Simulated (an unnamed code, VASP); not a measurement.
# What r²SCAN cost for CH8O6

The system is a disordered cell of composition CH8O6. A relaxation of the atoms at the r²SCAN level (15 atoms, 1×1×1 k mesh) finished in 3.6 min in the unnamed code, on 1 thread of an Intel Xeon at 2.5 GHz (Skylake/Cascade Lake).

Starting cell: 15 atoms, edges of 5.511 Å, angles of 90°, 11.16 Å³ per atom. Relaxation of the atoms, computed with the unnamed code. Settings: plane waves to 500 eV with PAW; a 1×1×1 k mesh; no spin polarisation. r²SCAN took 3.6 min on 1 thread of an Intel Xeon at 2.5 GHz (Skylake/Cascade Lake). Result: gap 5.71 eV.

Another structure of this composition: 15 atoms, edges of 5.708 Å, angles of 90°, 12.40 Å³ per atom. Single point with forces and stress, run with VASP 6.6.1. Settings: plane waves to 520 eV with PAW (C, H, O); a 1×1×1 k mesh; no spin polarisation; PBE. Result: pressure 0.9 GPa, largest force 0.779 eV/Å.

The forces show that the atoms are well away from equilibrium.

The r²SCAN run was launched with `dft run input.yaml --threads 1 --pin off --max-ram 3072MiB --backend cpu --events-out ev --progress --plain --runs-dir out`.

Each time is the wall time of a single run on a shared host, where other jobs can slow it. The unnamed code was a development build of December 2026, and later builds may differ in speed. Gaps lie between the cell's highest filled and lowest empty level on the k mesh. The 1×1×1 mesh is coarse, and a denser one would cost more. Results belong to these settings; their convergence is not shown here.
